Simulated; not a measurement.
# C7H18Ge: results and run times by method

C7H18Ge has 26 atoms, and is taken here as neutral and with spin multiplicity 1. A run at the MP2/def2-TZVP level (373 basis functions) took 14 s, on 4 threads of an Arm Neoverse V2, building on an earlier run.

Neighbour distances: Ge–C 1.96 to 1.97 Å, C–C 1.53 Å, C–H 1.10 to 1.11 Å. Single points, computed with an electronic-structure code. Settings: def2-TZVP (373 functions); no search from other starts; started from an earlier run. Each one ran with 4 threads of an Arm Neoverse V2.

| Method | Energy (hartree) | Correlation energy (hartree) | HOMO–LUMO gap (eV) | Dipole (D) | Wall time | Notes |
| --- | --- | --- | --- | --- | --- | --- |
| BLYP-D4 | −2354.62524 | – | 6.30 | – | 6.0 s |  |
| PBE-D4 | −2354.00954 | – | 6.42 | 0.08 | 7.0 s | also forces |
| r²SCAN-D4 | −2354.53227 | – | 7.34 | – | 12 s |  |
| PBE0-D4 | −2354.12249 | – | 8.39 | – | 11 s |  |
| r²SCAN0-D4 | −2354.49649 | – | 8.99 | – | 17 s |  |
| MP2 | −2352.50843 | −1.46436 | – | – | 14 s | 16 frozen orbitals |

No ratio to PBE-D4 is drawn for the higher levels, since the runs differ in settings.

The MP2 run was launched with `dft run in.yaml --threads 4 --pin off --events-out ev --progress --plain --max-ram 6963MiB`.

Times are wall-clock times, each measured once on a host shared with other jobs, which makes it rough. The times of the program are those of a development build of December 2026. Results belong to these settings; their convergence is not shown here.
